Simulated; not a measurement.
# The cost of calculations on CH4GeS

CH4GeS has 7 atoms, and is taken here as neutral and with spin multiplicity 1. A run at the CCSD(T)/def2-TZVPP level (177 basis functions) needed 58 s, on 2 threads of an Arm Neoverse V1.

Neighbour distances: C–S 1.53 Å, Ge–H 1.53 to 1.54 Å. No bond of normal length joins CS and GeH4, which come within 3.27 Å. Single points, computed with an electronic-structure code. Settings: def2-TZVPP (177 functions). Each one ran with 2 threads of an Arm Neoverse V1.

| Method | Energy (hartree) | Correlation energy (hartree) | HOMO–LUMO gap (eV) | Wall time | Notes |
| --- | --- | --- | --- | --- | --- |
| PBE-D4 | −2515.08404 | – | – | 1.8 s |  |
| r²SCAN-D4 | −2515.56260 | – | – | 4.4 s |  |
| B3LYP-D4 | −2515.70589 | – | – | 3.0 s |  |
| PBE0-D4 | −2515.17067 | – | 6.37 | 2.8 s |  |
| ωB97M-V | −2515.46497 | – | – | 9.5 s |  |
| CCSD(T) | −2513.67814 | −0.65034 | – | 58 s | 15 frozen orbitals |

At the same numerical settings on the same kind of machine, r²SCAN-D4 took about 2.4 times as long as PBE-D4, ωB97M-V about 5.3 times and CCSD(T) about 32 times.

The CCSD(T) run was launched with `dft run in.yaml --threads 2 --pin off --events-out ev --progress --plain --max-ram 4352MiB`.

Each time is the wall time of a single run on a shared host, where other jobs can slow it. The times of the program are those of a development build of December 2026. Unless noted, its times include a search for a lower state from other starts. The results hold for the settings shown, and need not be converged.
